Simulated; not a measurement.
Timings for B2NH5O: r²SCAN, CCSD(T) and more

B2NH5O (SMILES BNBO) has 9 atoms, and is taken here as neutral and with spin multiplicity 1. A run at the CCSD(T)/def2-TZVP level (154 basis functions) needed 27 s, on 2 threads of an Arm Neoverse V1. Every run below took under a minute.

Neighbour distances include: B–O 1.37 Å, B–N 1.42 to 1.44 Å, O–H 0.97 Å, N–H 1.03 Å. Single points, run with an electronic-structure code. Each run used 2 threads of an Arm Neoverse V1.

Method   Basis                       Energy (hartree)  Correlation energy (hartree)  HOMO–LUMO gap (eV)  Dipole (D)  Wall time  Notes
PBE0     def2-TZVPD (196 functions)  −182.64865        –                             8.25                1.65        4.2 s      also forces
CCSD(T)  def2-TZVP (154 functions)   −182.48383        −0.69491                      –                   –           27 s       4 frozen orbitals

No cost ratio is given, since the runs differ in settings.

Another geometry was used too. Neighbour distances include: B–O 1.33 Å, B–N 1.40 to 1.44 Å, O–H 0.96 Å, N–H 1.01 Å. Single point, computed with an electronic-structure code. Settings: def2-SVP (81 functions); no search from other starts. r²SCAN-D4 took 1.1 s on 2 threads of an Arm Neoverse V1. Result: energy −182.54882 hartree.

The CCSD(T)/def2-TZVP run was launched with:
    dft run input.yaml --threads 2 --pin off --max-ram 4350MiB --events-out events.jsonl --progress --plain --runs-dir runs

Each time is the wall time of a single run on a shared host, where other jobs can slow it. The times of the program are those of a development build of December 2026. Unless noted, its times include a search for a lower state from other starts. Results belong to these settings; their convergence is not shown here.
